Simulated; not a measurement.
# Timings for CuZnNO: HF and r²SCAN

CuZnNO has 4 atoms, and is taken here as neutral and with spin multiplicity 1. A run at the r²SCAN-D4/def2-SVP level (90 basis functions) took 2.2 s, on 2 threads of an Arm Neoverse V2. Every run below took under ten seconds.

Neighbour distances include: Cu–Zn 2.33 Å, Cu–O 1.85 Å, Zn–N 2.01 Å, Cu–N 1.77 Å. Single points, computed with an electronic-structure code. Each one ran with 2 threads of an Arm Neoverse V2.
- r²SCAN-D4 (def2-SVP, 90 functions; no search from other starts): 2.2 s; energy −3549.05916 hartree
- HF (STO-3G, 46 functions): 2.6 s; energy −3505.10593 hartree

No cost ratio is given, since the runs differ in settings.

The r²SCAN-D4/def2-SVP run was launched with `dft run input.yaml --threads 2 --pin off --max-ram 4350MiB --events-out events.jsonl --progress --plain --runs-dir runs`.

Each time is the wall time of a single run on a host shared with other jobs, which makes it rough. The times of the program are those of a development build of December 2026. Unless noted, its times include a search for a lower state from other starts. Results belong to these settings; their convergence is not shown here.
